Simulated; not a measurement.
Si2NH4F: results and run times by method

Si2NH4F has 8 atoms, and is taken here as neutral and with spin multiplicity 1. A run at the CCSD(T)/def2-SVP level (84 basis functions) took 5.1 s, on 1 thread of an Arm Neoverse V1. Every run below took under a minute.

Neighbour distances include: Si–Si 2.23 Å, Si–F 1.63 Å, Si–N 1.70 Å, Si–H 1.55 to 1.61 Å. Single points, run with an electronic-structure code. Settings: def2-SVP (84 functions). Each run used 1 thread of an Arm Neoverse V1.

Method     Energy (hartree)  Correlation energy (hartree)  Wall time  Notes
PBE        −735.25013        –                             1.7 s
SVWN5      −732.30903        –                             1.1 s
r²SCAN     −735.58445        –                             4.8 s
HF         −733.78790        –                             0.78 s
B3LYP      −735.74615        –                             2.6 s
CAM-B3LYP  −735.66304        –                             2.7 s
ωB97M-V    −735.61792        –                             13 s
B2PLYP     −735.31842        –                             3.9 s      12 frozen orbitals
MP2        −734.33514        −0.54724                      1.1 s      12 frozen orbitals
RPA@PBE    −734.63676        −0.89073                      3.3 s      12 frozen orbitals
CCSD(T)    −734.39075        −0.60285                      5.1 s      12 frozen orbitals

At the same numerical settings on the same kind of machine, B3LYP took about 1.5 times as long as PBE, MP2 about 0.61 times and RPA@PBE about 1.9 times. A ratio under one can come from fewer iterations or a quieter host. No ratio to PBE is drawn for some of the others, because of different settings or possibly different loads on the hosts. MP2 gives 91 % of the correlation energy of CCSD(T).

The CCSD(T) run was launched with:
    dft run job.yaml --threads 1 --pin off --max-ram 3480MiB --events-out events.jsonl --progress --plain --runs-dir runs

Times are wall-clock times, each measured once on a shared host, where other jobs can slow it. The times of the program are those of a development build of December 2026. Unless noted, its times include a search for a lower state from other starts. The results hold for the settings shown, and need not be converged.
